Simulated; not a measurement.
# C4H8S2Si at 3 levels of theory: results, times and hardware

C4H8S2Si (SMILES C=C[SiH]1SCCS1) has 15 atoms, and is taken here as neutral and with spin multiplicity 1. A run at the CCSD(T)/def2-SVP level (150 basis functions) took 32 s, on 4 threads of an Arm Neoverse V1.

Neighbour distances include: Si–S 2.17 Å, C–S 1.85 Å, Si–C 1.87 Å, C–C 1.34 to 1.52 Å. Single points, run with an electronic-structure code. Each run used 4 threads of an Arm Neoverse V1.

| Method | Basis | Energy (hartree) | Correlation energy (hartree) | Wall time | Notes |
| --- | --- | --- | --- | --- | --- |
| MP2 | def2-TZVPP (362 functions) | −1241.38497 | −1.12828 | 14 s | 19 frozen orbitals |
| CCSD(T) | def2-SVP (150 functions) | −1240.71231 | −1.00886 | 32 s | 19 frozen orbitals |

No cost ratio is given, since the runs differ in settings.

Another geometry was used too. Neighbour distances include: Si–S 2.15 Å, C–S 1.82 to 1.83 Å, Si–C 1.88 Å, C–C 1.32 to 1.51 Å. Single point, computed with an electronic-structure code. Settings: def2-SVP (150 functions); no search from other starts. r²SCAN-D4 took 2.6 s on 4 threads of an Arm Neoverse V1. Result: energy −1242.52474 hartree.

The CCSD(T)/def2-SVP run was launched with `dft run input.yaml --threads 4 --pin off --max-ram 7830MiB --events-out events.jsonl --progress --plain --runs-dir runs`.

Each time is the wall time of a single run on a host shared with other jobs, which makes it rough. The program was a development build of December 2026, and later builds may differ in speed. Unless noted, its times include a search for a lower state from other starts. The results hold for the settings shown, and need not be converged.
